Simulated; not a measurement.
# How long does ωB97 take for GaSi2NH6?

GaSi2NH6 has 10 atoms, and is taken here with a charge of −1 and with spin multiplicity 2. A run at the ωB97/aug-cc-pVDZ level (167 basis functions) finished in 27 s, on 4 threads of an Arm Neoverse V1.

Neighbour distances include: Ga–Si 2.37 to 2.81 Å, Ga–N 1.85 Å, Si–Si 2.31 Å, Si–N 1.60 Å. The geometry need not be a minimum. Single point with forces, run with an electronic-structure code. Settings: aug-cc-pVDZ (167 functions); unrestricted. ωB97 took 27 s on 4 threads of an Arm Neoverse V1. Result: energy −2562.26143 hartree.

Another geometry was used too. Neighbour distances include: Ga–Si 2.31 to 2.79 Å, Ga–N 1.79 Å, Si–Si 2.26 Å, Si–N 1.67 Å. The geometry need not be a minimum. Single point with forces, computed with an electronic-structure code. Settings: def2-mTZVP (117 functions); restricted open-shell. B97M-V took 12 s on 4 threads of an Arm Neoverse V1. Result: energy −2561.68965 hartree.

The ωB97/aug-cc-pVDZ run was launched with `dft run in.yaml --threads 4 --pin off --events-out ev --progress --plain --max-ram 10444MiB`.

Times are wall-clock times, each measured once on a shared host, where other jobs can slow it. The program was a development build of December 2026, and later builds may differ in speed. Unless noted, its times include a search for a lower state from other starts. The results hold for the settings shown, and need not be converged.
